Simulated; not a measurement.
# What HF and r²SCAN cost for CH6OSiTe

CH6OSiTe (SMILES C=[SiH]O.[TeH2]) has 10 atoms, and is taken here as neutral and with spin multiplicity 1. A run at the r²SCAN-D4/def2-SVP level (102 basis functions) needed 3.3 s, on 2 threads of an Intel Xeon at 2.5 GHz (Skylake/Cascade Lake). Every run below took under ten seconds.

Neighbour distances include: Si–O 1.64 Å, Si–C 1.75 Å, Te–H 1.64 to 1.65 Å, Si–H 1.45 Å. No bond of normal length joins CH4OSi and H2Te, which come within 3.02 Å. Single points, computed with an electronic-structure code. Each run used 2 threads of an Intel Xeon at 2.5 GHz (Skylake/Cascade Lake).

| Method | Basis | Energy (hartree) | Wall time | Notes |
| --- | --- | --- | --- | --- |
| r²SCAN-D4 | def2-SVP (102 functions) | −674.23492 | 3.3 s | no search from other starts; core potential |
| HF | STO-3G (52 functions) | −6947.32607 | 1.0 s |  |

No ratio is drawn from the two times, since the runs differ in settings.

The r²SCAN-D4/def2-SVP run was launched with `dft run input.yaml --threads 2 --pin off --max-ram 4350MiB --events-out events.jsonl --progress --plain --runs-dir runs`.

Each time is the wall time of a single run on a shared host, where other jobs can slow it. The program was a development build of December 2026, and later builds may differ in speed. Unless noted, its times include a search for a lower state from other starts. Results belong to these settings; their convergence is not shown here.
